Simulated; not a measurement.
# The cost of calculations on CH4AlClSi

CH4AlClSi (SMILES [Cl][AlH-]1[CH2][SiH+]1) has 8 atoms, and is taken here as neutral and with spin multiplicity 1. A run at the r²SCAN-D4/def2-SVP level (88 basis functions) needed 6.9 s, on 1 thread of an AMD EPYC (Zen 3). Every run below took under ten seconds.

Neighbour distances include: Al–Cl 2.03 Å, Al–Si 2.45 Å, Si–C 1.89 Å, Al–C 2.06 Å. Single points, run with an electronic-structure code. Each one ran with 1 thread of an AMD EPYC (Zen 3).

| Method | Basis | Energy (hartree) | Wall time | Notes |
| --- | --- | --- | --- | --- |
| r²SCAN-D4 | def2-SVP (88 functions) | −1032.18063 | 6.9 s | no search from other starts |
| HF | STO-3G (36 functions) | −1018.93245 | 0.98 s |  |

No cost ratio is given, since the runs differ in settings.

The r²SCAN-D4/def2-SVP run was launched with `dft run input.yaml --threads 1 --pin off --max-ram 2610MiB --events-out events.jsonl --progress --plain --runs-dir runs`.

Times are wall-clock times, each measured once on a host shared with other jobs, which makes it rough. The times of the program are those of a development build of December 2026. Unless noted, its times include a search for a lower state from other starts. Results belong to these settings; their convergence is not shown here.
